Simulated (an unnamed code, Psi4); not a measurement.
# How long does CCSD take for H2SO4?

H2SO4 (SMILES O=S(=O)(O)O) has 7 atoms, and is taken here as neutral and with spin multiplicity 3, which need not be its ground state. A run at the CCSD/cc-pVDZ level (84 basis functions) took 2.4 min in the unnamed code, on 1 thread of an Arm Neoverse V2.

Neighbour distances: S–O 1.42 to 1.58 Å, O–H 0.97 Å. Single points, computed with Psi4 1.11. Settings: cc-pVDZ (84 functions); unrestricted.

| Method | Energy (hartree) | Correlation energy (hartree) | Dipole (D) | Notes |
| --- | --- | --- | --- | --- |
| PBE | −699.48051 | – | 0.56 | also forces |
| r²SCAN | −699.77364 | – | 0.51 | also forces |
| HF | −697.67195 | – | 0.78 | also forces |
| B3LYP | −699.92725 | – | 0.54 | also forces |
| HSE06 | −699.51335 | – | 0.55 | also forces |
| PBE0 | −699.46960 | – | 0.57 | also forces |
| DSD-PBEP86 | −699.04946 | – | – | 9 frozen orbitals; density fitting for correlation |
| MP2 | −698.62258 | −0.95063 | – | 9 frozen orbitals |

On like hardware and at like settings, PBE0 took about as long as PBE. No ratio to PBE is drawn for some of the others, because of different hardware or settings or possibly different loads on the hosts.

The geometry is the same as above. Single points, run with the unnamed code. Settings: unrestricted. Each one ran with 1 thread of an Arm Neoverse V2.

| Method | Basis | Energy (hartree) | Correlation energy (hartree) | Wall time | Notes |
| --- | --- | --- | --- | --- | --- |
| HF | cc-pVDZ (84 functions) | −697.73575 | – | 18 s |  |
| B3LYP | 6-31G* (83 functions) | −699.89736 | – | 33 s |  |
| MP2 | cc-pVDZ (84 functions) | −698.59068 | −0.85493 | 21 s | 9 frozen orbitals |
| CCSD | cc-pVDZ (84 functions) | −698.61481 | −0.87907 | 2.4 min | 9 frozen orbitals |

No ratio to HF/cc-pVDZ is drawn for B3LYP/6-31G*, MP2/cc-pVDZ or CCSD/cc-pVDZ, because of different settings or searches for a lower state. MP2/cc-pVDZ gives 97 % of the correlation energy of CCSD/cc-pVDZ. The T1 diagnostic reaches 0.056, so coupled cluster is less dependable here than usual.

The CCSD/cc-pVDZ run was launched with `dft run molecule.yaml --threads 1 --pin off --max-ram 2610MiB --events-out events.jsonl --progress --plain --runs-dir runs`.

Times are wall-clock times, each measured once on a shared host, where other jobs can slow it. The unnamed code was a development build of December 2026, and later builds may differ in speed. Unless noted, its times include a search for a lower state from other starts. Results belong to these settings; their convergence is not shown here.
